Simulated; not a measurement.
# Timings for C2H8AlNS: r²SCAN and PBE0

C2H8AlNS has 13 atoms, and is taken here as neutral and with spin multiplicity 3, which need not be its ground state. A run at the PBE0/def2-SVPD level (175 basis functions) needed 35 s, on 2 threads of an Intel Xeon 6975P-C (Granite Rapids). Every run below took under a minute.

Neighbour distances include: Al–S 2.22 Å, Al–N 2.03 Å, Al–C 1.95 Å, C–N 1.52 Å. Single point, run with an electronic-structure code. Settings: def2-SVPD (175 functions); unrestricted. PBE0 took 35 s on 2 threads of an Intel Xeon 6975P-C (Granite Rapids). Result: energy −775.56072 hartree.

Another geometry was used too. Neighbour distances include: Al–S 2.20 Å, Al–N 2.05 Å, Al–C 1.98 to 2.00 Å, C–N 1.53 Å. Single point, computed with an electronic-structure code. Settings: def2-SVP (118 functions); unrestricted; no search from other starts. r²SCAN-D4 took 3.6 s on 2 threads of an Intel Xeon 6975P-C (Granite Rapids). Result: energy −775.81316 hartree.

The PBE0/def2-SVPD run was launched with `dft run input.yaml --threads 2 --pin off --max-ram 5220MiB --events-out events.jsonl --progress --plain --runs-dir runs`.

Each time is the wall time of a single run on a shared host, where other jobs can slow it. The times of the program are those of a development build of December 2026. Unless noted, its times include a search for a lower state from other starts. The results hold for the settings shown, and need not be converged.
